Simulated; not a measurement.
# What PBE and CCSDT(Q) cost for B2SiH

B2SiH has 4 atoms, and is taken here with a charge of +1 and with spin multiplicity 5, which need not be its ground state. A run at the CCSDT(Q)/cc-pVTZ level (108 basis functions) finished in 39 s, on one NVIDIA H100 GPU and 2 threads of an AMD EPYC 7R13 (Zen 3). Every run below took under a minute.

Neighbour distances: B–Si 2.00 Å, B–B 1.58 Å, B–H 1.21 Å. Single points, computed with an electronic-structure code. Settings: cc-pVTZ (108 functions).

| Method | Energy (hartree) | Correlation energy (hartree) | Wall time | Hardware | Notes |
| --- | --- | --- | --- | --- | --- |
| LDA | −337.48440 | – | 5.5 s | 1 × NVIDIA H100 + 2 threads, AMD EPYC 7R13 (Zen 3) | unrestricted |
| PBE | −338.99879 | – | 10 s | 1 × NVIDIA H100 + 2 threads, AMD EPYC 7R13 (Zen 3) | unrestricted |
| r²SCAN | −339.17462 | – | 6.5 s | 1 × NVIDIA H100 + 2 threads, AMD EPYC 7R13 (Zen 3) | unrestricted; also forces |
| HF | −338.40939 | – | 6.5 s | 1 thread, AMD EPYC 7R13 (Zen 3) | unrestricted |
| B3LYP | −339.25222 | – | 3.9 s | 1 × NVIDIA H100 + 2 threads, AMD EPYC 7R13 (Zen 3) | unrestricted |
| PBE0 | −339.03459 | – | 3.6 s | 1 × NVIDIA H100 + 2 threads, AMD EPYC 7R13 (Zen 3) | unrestricted; also forces |
| ωB97M-V | −339.17635 | – | 7.5 s | 1 × NVIDIA H100 + 2 threads, AMD EPYC 7R13 (Zen 3) | unrestricted; also forces |
| B2PLYP | −339.05155 | – | 4.0 s | 1 × NVIDIA H100 + 2 threads, AMD EPYC 7R13 (Zen 3) | 7 frozen orbitals; unrestricted |
| RPA@PBE | −338.79294 | −0.42032 | 4.4 s | 1 × NVIDIA H100 + 2 threads, AMD EPYC 7R13 (Zen 3) | 7 frozen orbitals; unrestricted |
| CCSD(T) | −338.63504 | −0.23587 | 22 s | 1 × NVIDIA H100 + 2 threads, AMD EPYC 7R13 (Zen 3) | 7 frozen orbitals; restricted open-shell; also forces |
| CCSDT(Q) | −338.63774 | −0.23857 | 39 s | 1 × NVIDIA H100 + 2 threads, AMD EPYC 7R13 (Zen 3) | 7 frozen orbitals; restricted open-shell |

No ratio to PBE is drawn for the higher levels, because of different settings or searches for a lower state. CCSDT(Q) lies 2.70 millihartree below CCSD(T).

The CCSDT(Q) run was launched with `dft run in.yaml --threads 2 --pin off --events-out ev --progress --plain --max-ram 24576MiB --backend cuda --devices 0, --max-vram 18GiB`.

Times are wall-clock times, each measured once on a shared host, where other jobs can slow it. Other jobs may have used the GPU too. The times of the program are those of a development build of December 2026. Unless noted, its times include a search for a lower state from other starts. The results hold for the settings shown, and need not be converged.
